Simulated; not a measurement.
# The cost of calculations on BaPb

The system is a crystal of composition BaPb. A relaxation of cell and atoms at the r²SCAN level (2 atoms, 12×12×12 k mesh) needed 37 s, on 1 thread of a virtual AMD Turin (Zen 5). Every run below took under a minute.

Starting cell: 2 atoms, space group Pm-3m, edges of 4.406 Å, angles of 90°, 42.76 Å³ per atom. Relaxations of cell and atoms, computed with an electronic-structure code. Settings: a 12×12×12 k mesh; no spin polarisation.

| Method | Basis | Relaxed volume (Å³/atom) | Gap (eV) | Wall time | Hardware |
| --- | --- | --- | --- | --- | --- |
| PBE | PAW, 420 eV | 40.11 | none | 32 s | 1 thread, Intel Xeon Platinum 8375C (Ice Lake) |
| r²SCAN | PAW, 500 eV | 39.49 | none | 37 s | 1 thread, virtual AMD Turin (Zen 5) |

No cost ratio is given, since the runs differ in hardware and settings.

The r²SCAN run was launched with `dft run input.yaml --threads 1 --pin off --max-ram 3072MiB --backend cpu --events-out ev --progress --plain --runs-dir out`.

Each time is the wall time of a single run on a shared host, where other jobs can slow it. The program was a development build of December 2026, and later builds may differ in speed. Results belong to these settings; their convergence is not shown here.
